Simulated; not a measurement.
# What PBE and r²SCAN cost for VRu2Ga

The system is a crystal of composition VRu2Ga. A relaxation of cell and atoms at the r²SCAN level (4 atoms, 14×14×14 k mesh) needed 1.8 min, on 1 thread of an Arm Neoverse V2. Every run below took under five minutes.

Starting cell: 4 atoms, space group Fm-3m, edges of 4.257 Å, angles of 60°, 13.63 Å³ per atom. Relaxations of cell and atoms, computed with an electronic-structure code. Settings: a 14×14×14 k mesh; no spin polarisation. Each one ran with 1 thread of an Arm Neoverse V2.

| Method | Basis | Relaxed volume (Å³/atom) | Gap (eV) | Wall time |
| --- | --- | --- | --- | --- |
| PBE | PAW, 420 eV | 13.62 | none | 32 s |
| r²SCAN | PAW, 500 eV | 13.32 | none | 1.8 min |

No ratio is drawn from the two times, since the runs differ in settings.

The r²SCAN run was launched with `dft run input.yaml --threads 1 --pin off --max-ram 2560MiB --backend cpu --events-out ev --progress --plain --runs-dir out`.

Each time is the wall time of a single run on a host shared with other jobs, which makes it rough. The times of the program are those of a development build of December 2026. The results hold for the settings shown, and need not be converged.
